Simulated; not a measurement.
The cost of calculations on CH4AlBr

CH4AlBr has 7 atoms, and is taken here with a charge of +1 and with spin multiplicity 2. A run at the CCSD(T)/def2-QZVPP level (336 basis functions) took 5.7 min, on one NVIDIA H100 GPU and 2 threads of an AMD EPYC 7R13 (Zen 3). Every run below took under ten minutes.

Neighbour distances: Al–Br 2.27 Å, Al–C 1.94 Å, Al–H 1.58 Å, C–H 1.09 to 1.10 Å. Single points, run with an electronic-structure code. Settings: unrestricted.

Method     Basis                       Energy (hartree)  Correlation energy (hartree)  Wall time  Hardware                                            Notes
PBE-D4     def2-TZVPP (177 functions)  −2856.24786       –                             5.5 s      2 threads, AMD EPYC 7R13 (Zen 3)
r²SCAN-D4  def2-TZVPP (177 functions)  −2856.75849       –                             10 s       2 threads, AMD EPYC 7R13 (Zen 3)
B3LYP-D4   def2-TZVPP (177 functions)  −2856.88420       –                             6.0 s      2 threads, AMD EPYC 7R13 (Zen 3)
PBE0-D4    def2-TZVPP (177 functions)  −2856.35797       –                             5.5 s      2 threads, AMD EPYC 7R13 (Zen 3)
ωB97M-V    def2-TZVPP (177 functions)  −2856.61905       –                             36 s       2 threads, AMD EPYC 7R13 (Zen 3)
B2PLYP     def2-TZVPP (177 functions)  −2856.27451       –                             17 s       2 threads, AMD EPYC 7R13 (Zen 3)                    15 frozen orbitals
CCSD(T)    def2-TZVPP (177 functions)  −2854.82755       −0.55696                      14 s       1 × NVIDIA H100 + 2 threads, AMD EPYC 7R13 (Zen 3)  15 frozen orbitals
CCSD(T)    def2-QZVPP (336 functions)  −2855.19709       −0.86756                      5.7 min    1 × NVIDIA H100 + 2 threads, AMD EPYC 7R13 (Zen 3)  15 frozen orbitals

No ratio to PBE-D4/def2-TZVPP is drawn for the higher levels, because of different hardware or settings or searches for a lower state. The T1 diagnostic reaches 0.053, so coupled cluster is less dependable here than usual.

The CCSD(T)/def2-QZVPP run was launched with:
    dft run in.yaml --threads 2 --pin off --events-out ev --progress --plain --max-ram 22528MiB --backend cuda --devices 0, --max-vram 18GiB

Times are wall-clock times, each measured once on a host shared with other jobs, which makes it rough. Other jobs may have used the GPU too. The program was a development build of December 2026, and later builds may differ in speed. Unless noted, its times include a search for a lower state from other starts. Results belong to these settings; their convergence is not shown here.
